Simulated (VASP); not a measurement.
What PBE and r²SCAN cost for CaIr2S4

The system is a crystal of composition CaIr2S4. A run at the r²SCAN level (7 atoms, 6×6×6 k mesh) took 11 min in VASP, with 1 MPI rank on an Intel Xeon.

Cell: 7 atoms, space group P-42m, edges of 5.796, 5.796 and 5.308 Å, angles of 90°, 25.48 Å³ per atom. Single points with forces, stress and fields on a grid, computed with VASP 6.6.1. Settings: a 6×6×6 k mesh; no spin polarisation. Each run used 1 MPI rank on an Intel Xeon.

Method  Basis                       Gap (eV)  Pressure (GPa)  Largest force (eV/Å)  Wall time
PBE     PAW (Ca_sv, Ir, S), 500 eV  none      0.2             0.046                 3.2 min
r²SCAN  PAW (Ca_sv, Ir, S), 550 eV  none      −1.2            0.079                 11 min

No cost ratio is given, since the runs differ in settings. The time of r²SCAN includes a first step with PBE, which took 3.1 min.

Each step of the r²SCAN run was launched with:
    mpirun -np 1 vasp_std > vasp.out

Times are wall-clock times, each measured once on a shared host, where other jobs can slow it. Results belong to these settings; their convergence is not shown here.
